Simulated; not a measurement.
The cost of calculations on LiSiH3SO

LiSiH3SO has 7 atoms, and is taken here as neutral and with spin multiplicity 1. A run at the CCSD(T)/def2-TZVPP level (176 basis functions) took 9.5 s, on 2 threads of an AMD EPYC 9R45 (Zen 5). Every run below took under ten seconds.

Neighbour distances include: Si–S 2.38 Å, Si–O 1.67 Å, Li–S 2.32 Å, Li–Si 2.40 Å. Single points, computed with an electronic-structure code. Settings: def2-TZVPP (176 functions). Each one ran with 2 threads of an AMD EPYC 9R45 (Zen 5).

Method     Energy (hartree)  Correlation energy (hartree)  HOMO–LUMO gap (eV)  Wall time  Notes
PBE-D4     −771.94222        –                             –                   0.70 s
r²SCAN-D4  −772.26667        –                             –                   1.3 s
B3LYP-D4   −772.41804        –                             –                   0.95 s
PBE0-D4    −772.00455        –                             4.31                0.85 s
ωB97M-V    −772.28612        –                             –                   2.8 s
CCSD(T)    −771.29587        −0.64816                      –                   9.5 s      11 frozen orbitals

With matching settings and hardware, ωB97M-V took about 2.1 times as long as r²SCAN-D4, and CCSD(T) about 7.3 times. No ratio to r²SCAN-D4 is drawn for B3LYP-D4 or PBE0-D4, because of a very short run.

The CCSD(T) run was launched with:
    dft run in.yaml --threads 2 --pin off --events-out ev --progress --plain --max-ram 4352MiB

Times are wall-clock times, each measured once on a shared host, where other jobs can slow it. The program was a development build of December 2026, and later builds may differ in speed. Unless noted, its times include a search for a lower state from other starts. Results belong to these settings; their convergence is not shown here.
